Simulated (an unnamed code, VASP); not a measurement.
# SrAl31HO48: results and run times by method

The system is a supercell of composition SrAl31HO48. A run at the HSE06 level (81 atoms, 1×1×1 k mesh) finished in 40 s in the unnamed code, on 8 threads of an Intel Xeon Platinum 8488C (Sapphire Rapids), building on an earlier run.

Cell: 81 atoms, edges of 10.361 Å, angles of 55.3°, 8.65 Å³ per atom. Single points with forces, run with the unnamed code. Settings: no spin polarisation. Each one ran with 8 threads of an Intel Xeon Platinum 8488C (Sapphire Rapids).

| Method | Basis | k mesh | Gap (eV) | Largest force (eV/Å) | Wall time | Notes |
| --- | --- | --- | --- | --- | --- | --- |
| PBE | PAW (an earlier set), 420 eV | 2×2×2 shifted | 5.54 | 0.044 | 21 s | started from an earlier run; also populations and analysis of states |
| r²SCAN | PAW (an earlier set), 500 eV | 1×1×1 | 6.11 | 0.498 | 6.7 s |  |
| HSE06 | PAW (an earlier set), 420 eV | 1×1×1 | 7.16 | 0.605 | 40 s | started from an earlier run; also populations and analysis of states |

No ratio to PBE is drawn for r²SCAN or HSE06, since the runs differ in settings.

The cell is the same as above. Single point with forces, stress and fields on a grid, computed with VASP 6.6.1. Settings: plane waves to 520 eV with PAW (Al, H, O, Sr_sv); a 1×1×1 k mesh; no spin polarisation; HSE06 (PRECFOCK = Fast) on one NVIDIA H100 GPU and 4 MPI ranks on an AMD EPYC 7R13 (Zen 3). Result: gap 7.14 eV, pressure −1.3 GPa, largest force 0.603 eV/Å.

The forces show that the atoms are well away from equilibrium. HSE06 includes a first step with PBE.

The HSE06 (unnamed code) run was launched with `dft run input.yaml --threads 8 --pin off --max-ram 19783MiB --backend cpu --events-out ev --progress --plain --runs-dir out`.

Each time is the wall time of a single run on a host shared with other jobs, which makes it rough. The times of the unnamed code are those of a development build of December 2026. Gaps lie between the cell's highest filled and lowest empty level on the k mesh. The 1×1×1 mesh is coarse, and a denser one would cost more. The results hold for the settings shown, and need not be converged.
